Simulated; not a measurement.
# HfN3H6Br: results and run times by method

HfN3H6Br has 11 atoms, and is taken here with a charge of +1 and with spin multiplicity 2. A run at the PBE0/def2-SVPD level (184 basis functions) took 1.8 min, on 2 threads of an Intel Xeon Platinum 8259CL (Cascade Lake).

Neighbour distances: Hf–Br 2.55 Å, Hf–N 2.02 Å, N–H 1.02 Å. Single point, computed with an electronic-structure code. Settings: def2-SVPD (184 functions); unrestricted; core potential. PBE0 took 1.8 min on 2 threads of an Intel Xeon Platinum 8259CL (Cascade Lake). Result: energy −2788.98432 hartree.

Another geometry was used too. Neighbour distances: Hf–Br 2.45 Å, Hf–N 1.94 Å, N–H 0.97 Å. The geometry need not be a minimum. Single point with forces, computed with an electronic-structure code. Settings: def2-TZVP (217 functions); restricted open-shell; density fitting; core potential. PBE-D4 took 52 s on 4 threads of an Intel Xeon Platinum 8375C (Ice Lake). Result: energy −2789.41466 hartree.

The PBE0/def2-SVPD run was launched with `dft run input.yaml --threads 2 --pin off --max-ram 6090MiB --events-out events.jsonl --progress --plain --runs-dir runs`.

Times are wall-clock times, each measured once on a shared host, where other jobs can slow it. The program was a development build of December 2026, and later builds may differ in speed. Unless noted, its times include a search for a lower state from other starts. The results hold for the settings shown, and need not be converged.
